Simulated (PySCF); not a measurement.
# The cost of calculations on C7H8BN

C7H8BN (SMILES [BH3-][n+]1cccc(C#C)c1) has 17 atoms, and is taken here as neutral and with spin multiplicity 1. A TDDFT calculation at the PBE0/def2-SVPD level (244 basis functions) took 69 s in PySCF, on 1 thread of an Arm Neoverse N1. Every run below took under five minutes.

Neighbour distances include: C–N 1.33 Å, B–N 1.56 Å, C–C 1.20 to 1.41 Å, C–H 1.05 to 1.08 Å. TDDFT calculations with polarisability, computed with PySCF 2.14.0 (with in-house routines). Settings: def2-SVPD (244 functions); density fitting. Each run used 1 thread of an Arm Neoverse N1.

| Method | Lowest singlet excitation (eV) | HOMO–LUMO gap (eV) | Wall time | Notes |
| --- | --- | --- | --- | --- |
| KT3 | 3.51 | 3.22 | 85 s | 3 singlets and 5 triplets |
| PBE0 | 4.26 | 5.08 | 69 s | 6 singlets and 2 triplets |

No cost ratio is given, since the runs differ in settings.

Each time is the wall time of a single run on a host shared with other jobs, which makes it rough. Results belong to these settings; their convergence is not shown here.
